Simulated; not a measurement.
# The cost of calculations on ZnSnP2

The system is a crystal of composition ZnSnP2. A run at the HSE06 level (8 atoms, 4×2×4 k mesh) needed 2.6 min, on one NVIDIA H100 GPU and 2 threads of an AMD EPYC 7R13 (Zen 3).

Cell: 8 atoms, space group Pmn2_1, edges of 4.022, 8.013 and 5.640 Å, angles of 90°, 22.72 Å³ per atom. Single points with forces, stress and bands on a path, run with an electronic-structure code. Settings: no spin polarisation.
- PBE (plane waves to 420 eV with PAW; 6×4×4 mesh; also fields on a grid): 31 s on 2 threads of an AMD EPYC 7R13 (Zen 3); gap 0.26 eV, pressure 2.0 GPa, largest force 0.120 eV/Å
- r²SCAN (plane waves to 500 eV with PAW; 6×4×4 mesh): 23 s on 2 threads of an AMD EPYC 7R13 (Zen 3); gap 0.60 eV, pressure 0.0 GPa, largest force 0.005 eV/Å
- HSE06 (plane waves to 420 eV with PAW; 4×2×4 mesh): 2.6 min on one NVIDIA H100 GPU and 2 threads of an AMD EPYC 7R13 (Zen 3); gap 1.04 eV, pressure 0.5 GPa, largest force 0.263 eV/Å
- PBE0 (plane waves to 420 eV with PAW; 4×2×4 mesh): 1.8 min on one NVIDIA H100 GPU and 2 threads of an AMD EPYC 7R13 (Zen 3); gap 1.68 eV, pressure 0.3 GPa, largest force 0.281 eV/Å

No ratio to PBE is drawn for r²SCAN, HSE06 or PBE0, since the runs differ in hardware or settings.

Starting cell: 8 atoms, space group Pmn2_1, edges of 4.060, 8.089 and 5.692 Å, angles of 90°, 23.37 Å³ per atom. Relaxation of cell and atoms, computed with an electronic-structure code. Settings: plane waves to 500 eV with PAW; a 6×4×4 k mesh; no spin polarisation. r²SCAN took 79 s on 2 threads of an AMD EPYC 7R13 (Zen 3). Result: relaxed volume 22.72 Å³/atom, gap 0.60 eV.

The r²SCAN (relaxation) run was launched with `dft run input.yaml --threads 2 --pin off --max-ram 20275MiB --backend cpu --events-out ev --progress --plain --runs-dir out`.

Each time is the wall time of a single run on a shared host, where other jobs can slow it. Other jobs may have used the GPU too. The program was a development build of December 2026, and later builds may differ in speed. Gaps are read on the k mesh, which can miss the band edges. Results belong to these settings; their convergence is not shown here.
